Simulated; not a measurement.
# Timings for BeBSiH2OF: HF and r²SCAN

BeBSiH2OF has 7 atoms, and is taken here as neutral and with spin multiplicity 1. A run at the r²SCAN-D4/def2-SVP level (79 basis functions) took 1.4 s, on 2 threads of an Arm Neoverse V1.

Neighbour distances include: Si–O 1.61 Å, Be–Si 2.22 Å, B–O 1.39 Å, Be–F 1.43 Å. Single points, computed with an electronic-structure code. Each one ran with 2 threads of an Arm Neoverse V1.

| Method | Basis | Energy (hartree) | Wall time | Notes |
| --- | --- | --- | --- | --- |
| r²SCAN-D4 | def2-SVP (79 functions) | −504.97887 | 1.4 s | no search from other starts |
| HF | STO-3G (31 functions) | −497.48960 | 0.20 s |  |

No cost ratio is given, since the runs differ in settings.

The r²SCAN-D4/def2-SVP run was launched with `dft run input.yaml --threads 2 --pin off --max-ram 4350MiB --events-out events.jsonl --progress --plain --runs-dir runs`.

Each time is the wall time of a single run on a shared host, where other jobs can slow it. The times of the program are those of a development build of December 2026. Unless noted, its times include a search for a lower state from other starts. The results hold for the settings shown, and need not be converged.
